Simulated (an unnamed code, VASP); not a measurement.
# LiSnBr3: PBEsol and r²SCAN

The system is a crystal of composition LiSnBr3. A relaxation of cell and atoms at the r²SCAN+rVV10 level (10 atoms, 6×6×4 k mesh) finished in 4.5 h in VASP, with 1 MPI rank on an Intel Xeon.

Starting cell: 10 atoms, space group P6_3/mmc, edges of 7.492, 7.492 and 7.255 Å, angles of 90°, 90° and 120°, 35.26 Å³ per atom. Relaxation of cell and atoms, run with VASP 6.6.1. Settings: plane waves to 830 eV with PAW (Br, Li_sv, Sn_d); a 6×6×4 k mesh; no spin polarisation. r²SCAN+rVV10 took 4.5 h with 1 MPI rank on an Intel Xeon. Result: relaxed volume 36.05 Å³/atom, gap 2.04 eV.

The time of r²SCAN+rVV10 includes a first relaxation with PBE, which took 77 min.

Starting cell: 10 atoms, space group P6_3/mmc, edges of 7.299, 7.299 and 6.502 Å, angles of 90°, 90° and 120°, 30.00 Å³ per atom. Relaxation of cell and atoms, computed with the unnamed code. Settings: plane waves to 420 eV with PAW; a 6×6×6 k mesh; no spin polarisation; PBEsol. Result: relaxed volume 35.26 Å³/atom, gap 1.67 eV.

Each step of the r²SCAN+rVV10 run was launched with `mpirun -np 1 vasp_std > vasp.out`.

Times are wall-clock times, each measured once on a host shared with other jobs, which makes it rough. The unnamed code was a development build of December 2026. Gaps are read on the k mesh, which can miss the band edges. The results hold for the settings shown, and need not be converged.
